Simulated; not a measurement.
What PBE and CCSDTQ cost for GaAsH2

GaAsH2 has 4 atoms, and is taken here with a charge of +1 and with spin multiplicity 2. A run at the CCSDTQ/cc-pVDZ level (64 basis functions) finished in 37 s, on one NVIDIA H100 GPU and 2 threads of an AMD EPYC 7R13 (Zen 3). Every run below took under a minute.

Neighbour distances: Ga–As 2.47 Å, As–H 1.53 Å, Ga–H 1.61 Å. Single points, run with an electronic-structure code.

Method    Basis                    Energy (hartree)  Correlation energy (hartree)  Wall time  Hardware                                            Notes
PBE       cc-pVTZ (114 functions)  −4161.04862       –                             8.5 s      1 × NVIDIA H100 + 2 threads, AMD EPYC 7R13 (Zen 3)  unrestricted
r²SCAN    cc-pVTZ (114 functions)  −4161.65294       –                             14 s       1 × NVIDIA H100 + 2 threads, AMD EPYC 7R13 (Zen 3)  unrestricted; also forces
HF        cc-pVTZ (114 functions)  −4158.40628       –                             27 s       1 thread, AMD EPYC 7R13 (Zen 3)                     unrestricted
B3LYP     cc-pVTZ (114 functions)  −4161.77432       –                             8.5 s      1 × NVIDIA H100 + 2 threads, AMD EPYC 7R13 (Zen 3)  unrestricted
PBE0      cc-pVTZ (114 functions)  −4161.15112       –                             7.0 s      1 × NVIDIA H100 + 2 threads, AMD EPYC 7R13 (Zen 3)  unrestricted; also forces
ωB97M-V   cc-pVTZ (114 functions)  −4161.44069       –                             22 s       1 × NVIDIA H100 + 2 threads, AMD EPYC 7R13 (Zen 3)  unrestricted; also forces
PBE-QIDH  cc-pVTZ (114 functions)  −4160.38110       –                             8.5 s      1 × NVIDIA H100 + 2 threads, AMD EPYC 7R13 (Zen 3)  28 frozen orbitals; unrestricted
RPA@PBE   cc-pVTZ (114 functions)  −4158.70675       −0.35035                      12 s       1 × NVIDIA H100 + 2 threads, AMD EPYC 7R13 (Zen 3)  28 frozen orbitals; unrestricted
CCSD(T)   cc-pVTZ (114 functions)  −4158.60841       −0.21095                      23 s       1 × NVIDIA H100 + 2 threads, AMD EPYC 7R13 (Zen 3)  28 frozen orbitals; restricted open-shell; also forces
CCSDT(Q)  cc-pVTZ (114 functions)  −4158.61032       −0.20404                      39 s       1 × NVIDIA H100 + 2 threads, AMD EPYC 7R13 (Zen 3)  28 frozen orbitals; unrestricted
CCSDTQ    cc-pVDZ (64 functions)   −4158.43242       −0.17926                      37 s       1 × NVIDIA H100 + 2 threads, AMD EPYC 7R13 (Zen 3)  28 frozen orbitals; restricted open-shell

No ratio to PBE/cc-pVTZ is drawn for the higher levels, because of different settings or searches for a lower state. ⟨S²⟩ of the unrestricted determinant reaches 1.16, against 0.75 for a pure spin state. The T1 diagnostic reaches 0.080, so coupled cluster is less dependable here than usual.

The CCSDTQ/cc-pVDZ run was launched with:
    dft run in.yaml --threads 2 --pin off --events-out ev --progress --plain --max-ram 24576MiB --backend cuda --devices 0, --max-vram 18GiB

Each time is the wall time of a single run on a shared host, where other jobs can slow it. Other jobs may have used the GPU too. The program was a development build of December 2026, and later builds may differ in speed. Unless noted, its times include a search for a lower state from other starts. Results belong to these settings; their convergence is not shown here.
